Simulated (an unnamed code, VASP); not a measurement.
Timings for Hg: PBE, HSE06 and more

The system is a crystal of composition Hg. A run at the HSE06 level (2 atoms, 6×4×6 k mesh) finished in 50 min in VASP, with 4 MPI ranks on an Intel Xeon Platinum 8375C (Ice Lake).

Cell: 2 atoms, space group Fmmm, edges of 3.035, 5.487 and 3.035 Å, angles of 90°, 100.6° and 90°, 24.84 Å³ per atom. Single points with forces and stress, run with VASP 6.6.1. Settings: plane waves to 520 eV with PAW (Hg); a 6×4×6 k mesh; no spin polarisation.

Method  Gap (eV)  Pressure (GPa)  Wall time  Hardware
PBE     none      2.8             68 s       1 MPI rank, AMD EPYC 7R13 (Zen 3)
r²SCAN  none      2.1             3.9 min    1 MPI rank, AMD EPYC 7R13 (Zen 3)
HSE06   none      1.2             50 min     4 MPI ranks, Intel Xeon Platinum 8375C (Ice Lake)

With matching settings and hardware, r²SCAN took about 3.4 times as long as PBE. No ratio to PBE is drawn for HSE06, since the runs differ in hardware and settings. The times of r²SCAN and HSE06 include a first step with PBE, which took 42 s and 13 s.

Starting cell: 2 atoms, space group Fmmm, edges of 3.063, 5.496 and 3.063 Å, angles of 90°, 100.9° and 90°, 25.32 Å³ per atom. Relaxation of cell and atoms, run with the unnamed code. Further output: fields on a grid. Settings: plane waves to 500 eV with PAW; an 8×4×8 k mesh; no spin polarisation; r²SCAN+rVV10 on 2 threads of an Arm Neoverse V1. Result: relaxed volume 24.84 Å³/atom, no gap.

Each step of the HSE06 run was launched with:
    mpirun -np 4 vasp_std > vasp.out

Times are wall-clock times, each measured once on a host shared with other jobs, which makes it rough. Results belong to these settings; their convergence is not shown here.
